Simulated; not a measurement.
# CH4BOSi at 6 levels of theory: results, times and hardware

CH4BOSi has 8 atoms, and is taken here with a charge of +1 and with spin multiplicity 1. A run at the CCSD(T)/def2-TZVPP level (191 basis functions) needed 33 s, on 2 threads of an Arm Neoverse V2.

Neighbour distances include: Si–O 1.61 Å, Si–C 1.81 Å, B–Si 2.03 Å, C–O 1.50 Å. Single points, computed with an electronic-structure code. Settings: def2-TZVPP (191 functions). Hardware for each run: 2 threads of an Arm Neoverse V2.
- PBE-D4: 1.6 s; energy −429.45066 hartree
- r²SCAN-D4: 3.1 s; energy −429.66222 hartree
- B3LYP-D4: 2.2 s; energy −429.80250 hartree
- PBE0-D4: 1.9 s; energy −429.48145 hartree, HOMO–LUMO gap 4.98 eV
- ωB97M-V: 6.5 s; energy −429.69184 hartree
- CCSD(T) (8 frozen orbitals): 33 s; energy −429.03383 hartree, correlation energy −0.64318 hartree

At the same numerical settings on the same kind of machine, r²SCAN-D4 took about 2.0 times as long as PBE-D4, ωB97M-V about 4.2 times and CCSD(T) about 21 times.

The CCSD(T) run was launched with `dft run in.yaml --threads 2 --pin off --events-out ev --progress --plain --max-ram 4352MiB`.

Times are wall-clock times, each measured once on a shared host, where other jobs can slow it. The times of the program are those of a development build of December 2026. Unless noted, its times include a search for a lower state from other starts. The results hold for the settings shown, and need not be converged.
